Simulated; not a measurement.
The cost of calculations on C4H9Cu

C4H9Cu (SMILES CC(C)[CH2][Cu]) has 14 atoms, and is taken here as neutral and with spin multiplicity 3, which need not be its ground state. A run at the PBE0/def2-SVPD level (186 basis functions) took 21 s, on 2 threads of an Intel Xeon Platinum 8259CL (Cascade Lake). Every run below took under a minute.

Neighbour distances: Cu–C 1.91 Å, C–C 1.52 Å, C–H 1.10 to 1.11 Å. Single point, run with an electronic-structure code. Settings: def2-SVPD (186 functions); unrestricted. PBE0 took 21 s on 2 threads of an Intel Xeon Platinum 8259CL (Cascade Lake). Result: energy −1797.48923 hartree.

Another geometry was used too. Neighbour distances: Cu–C 1.96 Å, C–C 1.53 to 1.54 Å, C–H 1.09 to 1.10 Å. Single point, run with an electronic-structure code. Settings: def2-SVP (132 functions); unrestricted; no search from other starts. r²SCAN-D4 took 5.7 s on 2 threads of an Intel Xeon Platinum 8259CL (Cascade Lake). Result: energy −1797.79626 hartree.

The PBE0/def2-SVPD run was launched with:
    dft run input.yaml --threads 2 --pin off --max-ram 4350MiB --events-out events.jsonl --progress --plain --runs-dir runs

Times are wall-clock times, each measured once on a host shared with other jobs, which makes it rough. The times of the program are those of a development build of December 2026. Unless noted, its times include a search for a lower state from other starts. The results hold for the settings shown, and need not be converged.
